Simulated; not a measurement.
How long does r²SCAN take for Li?

The system is a crystal of composition Li. A run at the r²SCAN level (3 atoms, 18×18×6 k mesh) needed 4.6 min, on 1 thread of an Arm Neoverse V2. Every run below took under five minutes.

Cell: 3 atoms, space group P-6m2, edges of 3.006, 3.006 and 7.793 Å, angles of 90°, 90° and 120°, 20.32 Å³ per atom. Single points with forces and stress, run with an electronic-structure code. Settings: no spin polarisation. Hardware for each run: 1 thread of an Arm Neoverse V2.

Method  Basis        k mesh   Gap (eV)  Pressure (GPa)  Largest force (eV/Å)  Wall time  Notes
LDA     PAW, 420 eV  18×18×6  none      −0.9            0.005                 2.6 min    also bands on a path, DOS, Bader charges, populations and fields on a grid
PBE     PAW, 420 eV  6×6×2    none      0.1             0.018                 0.87 s
r²SCAN  PAW, 500 eV  18×18×6  none      0.5             0.018                 4.6 min    also bands on a path, DOS, Bader charges, populations and fields on a grid

No ratio to PBE is drawn for r²SCAN, since the runs differ in settings.

The r²SCAN run was launched with:
    dft run input.yaml --threads 1 --pin off --max-ram 3072MiB --backend cpu --events-out ev --progress --plain --runs-dir out

Each time is the wall time of a single run on a shared host, where other jobs can slow it. The program was a development build of December 2026, and later builds may differ in speed. Results belong to these settings; their convergence is not shown here.
